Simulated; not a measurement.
# AlN3H6 at 3 levels of theory: results, times and hardware

AlN3H6 has 10 atoms, and is taken here with a charge of −1 and with spin multiplicity 2. A run at the PBE0-D4/def2-TZVPD level (208 basis functions) needed 8.0 s, on 2 threads of an Arm Neoverse V2, building on an earlier run. Every run below took under a minute.

Neighbour distances: Al–N 1.78 Å, N–H 1.01 Å. Single points, run with an electronic-structure code. Settings: def2-TZVPD (208 functions); unrestricted; no search from other starts; started from an earlier run. Each run used 2 threads of an Arm Neoverse V2.

| Method | Energy (hartree) | Wall time |
| --- | --- | --- |
| PBE-D4 | −410.14885 | 6.0 s |
| r²SCAN-D4 | −410.36152 | 11 s |
| PBE0-D4 | −410.17536 | 8.0 s |

No ratio to PBE-D4 is drawn for r²SCAN-D4 or PBE0-D4, because of a start from an earlier run. The highest filled level lies above zero in at least one run, where the extra charge is then held only by the finite basis.

The PBE0-D4 run was launched with `dft run in.yaml --threads 2 --pin off --events-out ev --progress --plain --max-ram 4352MiB`.

Times are wall-clock times, each measured once on a shared host, where other jobs can slow it. The times of the program are those of a development build of December 2026. Results belong to these settings; their convergence is not shown here.
